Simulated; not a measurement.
YIn31O48: results and run times by method

The system is a supercell of composition YIn31O48 with a charge of +1 per cell. A run at the HSE06 level (80 atoms, 1×1×1 shifted k mesh) finished in 64 s, on one NVIDIA GB200 GPU and 8 threads of an Arm Neoverse V2. Every run below took under five minutes.

Cell: 80 atoms, edges of 10.161 Å, angles of 90°, 13.12 Å³ per atom. Single point with forces, populations and analysis of states, computed with an electronic-structure code. Settings: plane waves to 420 eV with PAW; a 1×1×1 shifted k mesh; spin-polarised; symmetry off. HSE06 took 64 s on one NVIDIA GB200 GPU and 8 threads of an Arm Neoverse V2. Result: gap 0.24 eV, largest force 0.116 eV/Å, net moment 1.00 μB.

At one k point in this cell, the results of HSE06 may be off.

Starting cell: 80 atoms, edges of 10.161 Å, angles of 90°, 13.12 Å³ per atom. Its atoms' positions may differ from those above. Relaxation of the atoms, computed with an electronic-structure code. Further output: populations. Settings: plane waves to 420 eV with PAW; a 1×1×1 shifted k mesh; spin-polarised; symmetry off. PBEsol took 7.8 s on one NVIDIA GB200 GPU and 8 threads of an Arm Neoverse V2. Result: gap 0.03 eV, net moment 0.86 μB.

The HSE06 run was launched with:
    dft run in.yaml --threads 8 --pin off --max-ram 118750MiB --runs-dir r --events-out ev --progress --plain --backend cuda --devices 0, --max-vram 170GiB

Each time is the wall time of a single run on a shared host, where other jobs can slow it. Other jobs may have used the GPU too. The times of the program are those of a development build of December 2026. With spin, its times can include a search for a lower state. Gaps lie between the cell's highest filled and lowest empty level on the k mesh. The results hold for the settings shown, and need not be converged.
